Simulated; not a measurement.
# The cost of calculations on GaAl2

GaAl2 has 3 atoms, and is taken here as neutral and with spin multiplicity 4, which need not be its ground state. A run at the CCSD(T)/def2-TZVPP level (132 basis functions) took 22 s, on 2 threads of an Intel Xeon 6975P-C (Granite Rapids), building on an earlier run. Every run below took under a minute.

Neighbour distances: Ga–Al 2.59 Å. Single points, run with an electronic-structure code. Settings: unrestricted; started from an earlier run. Each run used 2 threads of an Intel Xeon 6975P-C (Granite Rapids).

| Method | Basis | Energy (hartree) | Correlation energy (hartree) | Wall time | Notes |
| --- | --- | --- | --- | --- | --- |
| LDA | def2-TZVP (122 functions) | −2404.54823 | – | 1.2 s | no search from other starts |
| PBE-D4 | def2-TZVP (122 functions) | −2409.11531 | – | 2.4 s | no search from other starts |
| B97M-V | def2-TZVP (122 functions) | −2409.16371 | – | 7.0 s | no search from other starts |
| r²SCAN-D4 | def2-TZVP (122 functions) | −2409.59295 | – | 6.5 s | no search from other starts |
| HF | def2-TZVP (122 functions) | −2407.03889 | – | 5.5 s | no search from other starts |
| BHLYP-D4 | def2-TZVP (122 functions) | −2409.63920 | – | 4.6 s | no search from other starts |
| HSE06-D4 | def2-TZVP (122 functions) | −2409.17513 | – | 3.9 s | no search from other starts |
| PBE0-D4 | def2-TZVP (122 functions) | −2409.18646 | – | 7.5 s |  |
| MP2 | def2-TZVP (122 functions) | −2407.34734 | −0.30843 | 3.2 s | 19 frozen orbitals; no search from other starts |
| RPA@PBE | def2-TZVP (122 functions) | −2407.53208 | −0.54104 | 3.5 s | 19 frozen orbitals; no search from other starts |
| CCSD(T) | def2-TZVPP (132 functions) | −2407.38795 | −0.34895 | 22 s | 19 frozen orbitals; no search from other starts |

No ratio to PBE-D4/def2-TZVP is drawn for the higher levels, because of different settings or a start from an earlier run.

The CCSD(T)/def2-TZVPP run was launched with `dft run in.yaml --threads 2 --pin off --events-out ev --progress --plain --max-ram 4352MiB`.

Each time is the wall time of a single run on a host shared with other jobs, which makes it rough. The program was a development build of December 2026, and later builds may differ in speed. Unless noted, its times include a search for a lower state from other starts. The results hold for the settings shown, and need not be converged.
